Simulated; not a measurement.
# How long does MP2 take for CHBClF3?

CHBClF3 (SMILES FB(F)C(F)Cl) has 7 atoms, and is taken here as neutral and with spin multiplicity 1. A run at the MP2/def2-TZVPP level (211 basis functions) took 7.8 s, on 1 thread of an Arm Neoverse V1.

Neighbour distances include: C–Cl 1.80 Å, C–F 1.35 Å, B–F 1.31 Å, B–C 1.58 Å. Single points, run with an electronic-structure code. Each one ran with 1 thread of an Arm Neoverse V1.

| Method | Basis | Energy (hartree) | Correlation energy (hartree) | HOMO–LUMO gap (eV) | Dipole (D) | Wall time | Notes |
| --- | --- | --- | --- | --- | --- | --- | --- |
| PBE0 | def2-TZVPD (249 functions) | −823.06254 | – | 7.89 | 1.42 | 17 s | also forces |
| MP2 | def2-TZVPP (211 functions) | −822.42683 | −1.18419 | – | – | 7.8 s | 10 frozen orbitals |
| CCSD(T) | def2-SVP (93 functions) | −821.57549 | −0.94168 | – | – | 14 s | 10 frozen orbitals |

No ratio to PBE0/def2-TZVPD is drawn for MP2/def2-TZVPP or CCSD(T)/def2-SVP, since the runs differ in settings.

Another geometry was used too. Neighbour distances include: C–Cl 1.81 Å, C–F 1.36 Å, B–F 1.30 to 1.31 Å, B–C 1.60 Å. Single point, run with an electronic-structure code. Settings: def2-SVP (93 functions); no search from other starts. r²SCAN-D4 took 2.4 s on 1 thread of an Arm Neoverse V1. Result: energy −822.78359 hartree.

The MP2/def2-TZVPP run was launched with `dft run input.yaml --threads 1 --pin off --max-ram 2610MiB --events-out events.jsonl --progress --plain --runs-dir runs`.

Each time is the wall time of a single run on a shared host, where other jobs can slow it. The program was a development build of December 2026, and later builds may differ in speed. Unless noted, its times include a search for a lower state from other starts. The results hold for the settings shown, and need not be converged.
